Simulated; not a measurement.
The cost of calculations on CH2MgOSi

CH2MgOSi has 6 atoms, and is taken here as neutral and with spin multiplicity 3, which need not be its ground state. A run at the r²SCAN-D4/def2-SVP level (74 basis functions) finished in 2.2 s, on 2 threads of an Arm Neoverse V1. Every run below took under ten seconds.

Neighbour distances include: Mg–Si 2.54 Å, Si–C 1.85 Å, Mg–O 1.96 Å, Mg–C 2.58 Å. Single points, computed with an electronic-structure code. Settings: unrestricted. Each run used 2 threads of an Arm Neoverse V1.

Method     Basis                    Energy (hartree)  Wall time  Notes
r²SCAN-D4  def2-SVP (74 functions)  −603.66136        2.2 s      no search from other starts
HF         STO-3G (30 functions)    −595.04863        0.20 s

No ratio is drawn from the two times, since the runs differ in settings. ⟨S²⟩ of the unrestricted determinant reaches 2.21, against 2.00 for a pure spin state.

The r²SCAN-D4/def2-SVP run was launched with:
    dft run input.yaml --threads 2 --pin off --max-ram 4350MiB --events-out events.jsonl --progress --plain --runs-dir runs

Times are wall-clock times, each measured once on a host shared with other jobs, which makes it rough. The times of the program are those of a development build of December 2026. Unless noted, its times include a search for a lower state from other starts. The results hold for the settings shown, and need not be converged.
